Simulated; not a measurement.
# Timings for C3H9O3Sm: PBE, MP2 and more

C3H9O3Sm has 16 atoms, and is taken here as neutral and with spin multiplicity 6, which need not be its ground state. A run at the MP2/def2-TZVP level (333 basis functions) needed 5.2 min, on 4 threads of an Intel Xeon at 2.5 GHz, building on an earlier run. Every run below took under ten minutes.

Neighbour distances: Sm–O 2.12 Å, C–O 1.38 Å, C–H 1.12 Å. Single points, run with an electronic-structure code. Settings: def2-TZVP (333 functions); unrestricted; no search from other starts; core potential; started from an earlier run. Each run used 4 threads of an Intel Xeon at 2.5 GHz.
- PBE-D4: 49 s; energy −1003.31010 hartree
- r²SCAN-D4 (also forces): 2.3 min; energy −1003.50530 hartree, dipole 0.04 D
- LC-ωPBE: 85 s; energy −1003.49749 hartree
- PBE0-D4: 2.5 min; energy −1003.23939 hartree
- MP2 (10 frozen orbitals): 5.2 min; energy −1001.93635 hartree, correlation energy −2.13561 hartree

No ratio to PBE-D4 is drawn for the higher levels, because of different settings or a start from an earlier run. ⟨S²⟩ of the unrestricted determinant reaches 8.91, against 8.75 for a pure spin state.

The MP2 run was launched with `dft run in.yaml --threads 4 --pin off --events-out ev --progress --plain --max-ram 6963MiB`.

Times are wall-clock times, each measured once on a shared host, where other jobs can slow it. The program was a development build of December 2026, and later builds may differ in speed. The results hold for the settings shown, and need not be converged.
